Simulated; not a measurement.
# What r²SCAN and CCSD(T) cost for Si2PH5F

Si2PH5F (SMILES F[SiH2]P[SiH2]) has 9 atoms, and is taken here as neutral and with spin multiplicity 2. A run at the CCSD(T)/def2-SVP level (93 basis functions) needed 6.9 s, on 2 threads of an Intel Xeon 6975P-C (Granite Rapids). Every run below took under ten seconds.

Neighbour distances: Si–P 2.25 to 2.26 Å, Si–F 1.63 Å, P–H 1.43 Å, Si–H 1.49 to 1.50 Å. Single points, computed with an electronic-structure code. Settings: unrestricted. Each run used 2 threads of an Intel Xeon 6975P-C (Granite Rapids).
- MP2 (def2-TZVPP, 227 functions; 16 frozen orbitals): 4.8 s; energy −1021.70137 hartree, correlation energy −0.63232 hartree
- CCSD(T) (def2-SVP, 93 functions; 16 frozen orbitals): 6.9 s; energy −1021.16365 hartree, correlation energy −0.55305 hartree

No ratio is drawn from the two times, since the runs differ in settings.

Another geometry was used too. Neighbour distances: Si–P 2.22 to 2.23 Å, Si–F 1.61 Å, P–H 1.38 Å, Si–H 1.45 to 1.47 Å. Single point, run with an electronic-structure code. Settings: def2-SVP (93 functions); unrestricted; no search from other starts. r²SCAN-D4 took 2.2 s on 2 threads of an Intel Xeon 6975P-C (Granite Rapids). Result: energy −1022.71275 hartree.

The CCSD(T)/def2-SVP run was launched with `dft run input.yaml --threads 2 --pin off --max-ram 4350MiB --events-out events.jsonl --progress --plain --runs-dir runs`.

Each time is the wall time of a single run on a shared host, where other jobs can slow it. The program was a development build of December 2026, and later builds may differ in speed. Unless noted, its times include a search for a lower state from other starts. Results belong to these settings; their convergence is not shown here.
